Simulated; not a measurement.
ZrH5O3F at 2 levels of theory: results, times and hardware

ZrH5O3F has 10 atoms, and is taken here as neutral and with spin multiplicity 1. A geometry optimisation at the PBE0-D4/def2-SVP level (112 basis functions) finished in 45 s, on 2 threads of an Arm Neoverse V2. Every run below took under a minute.

Neighbour distances at the start: Zr–F 1.96 Å, Zr–O 1.91 to 1.92 Å, O–H 0.96 Å, H–H 0.72 Å. No bond of normal length joins ZrH3O3F and H2, which come within 2.13 Å. Geometry optimisation, run with an electronic-structure code. Settings: def2-SVP (112 functions); core potential. PBE0-D4 took 45 s on 2 threads of an Arm Neoverse V2. Result: energy −375.22544 hartree, dipole 3.20 D.

Neighbour distances at the start: Zr–F 2.20 Å, Zr–O 1.91 Å, O–H 0.94 Å, H–H 0.70 Å. No bond of normal length joins ZrH3O3F and H2, which come within 2.19 Å. Geometry optimisation, run with an electronic-structure code. Settings: def2-SVP (112 functions); core potential. HF took 19 s on 2 threads of an Arm Neoverse V2. Result: energy −373.46229 hartree, dipole 3.04 D.

The PBE0-D4 run was launched with:
    dft run input.yaml --threads 2 --pin off --max-ram 3072MiB --backend cpu --events-out ev --progress --plain --runs-dir out

Times are wall-clock times, each measured once on a shared host, where other jobs can slow it. The times of the program are those of a development build of December 2026. Unless noted, its times include a search for a lower state from other starts. Results belong to these settings; their convergence is not shown here.
